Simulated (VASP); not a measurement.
How long does r²SCAN take for ThBi?

The system is a crystal of composition ThBi. A run at the r²SCAN level (2 atoms, 10×10×8 k mesh) needed 9.3 min in VASP, with 1 MPI rank on an Intel Xeon. Every run below took under ten minutes.

Cell: 2 atoms, space group P-6m2, edges of 4.306, 4.306 and 4.283 Å, angles of 90°, 90° and 120°, 34.38 Å³ per atom. Single points with forces and stress, computed with VASP 6.6.1. Settings: a 10×10×8 k mesh; no spin polarisation.

Method  Basis                   Gap (eV)  Pressure (GPa)  Wall time  Hardware                      Notes
LDA     PAW (Bi_d, Th), 500 eV  none      −4.0            57 s       1 MPI rank, AMD EPYC (Zen 5)  also fields on a grid
PBE     PAW (Bi_d, Th), 500 eV  none      0.0             55 s       1 MPI rank, AMD EPYC (Zen 5)  also fields on a grid
r²SCAN  PAW (Bi_d, Th), 800 eV  none      −0.1            9.3 min    1 MPI rank, Intel Xeon

No ratio to PBE is drawn for r²SCAN, since the runs differ in hardware and settings. The time of r²SCAN includes a first step with PBE, which took 2.2 min.

Each step of the r²SCAN run was launched with:
    mpirun -np 1 vasp_std > vasp.out

Each time is the wall time of a single run on a host shared with other jobs, which makes it rough. Results belong to these settings; their convergence is not shown here.
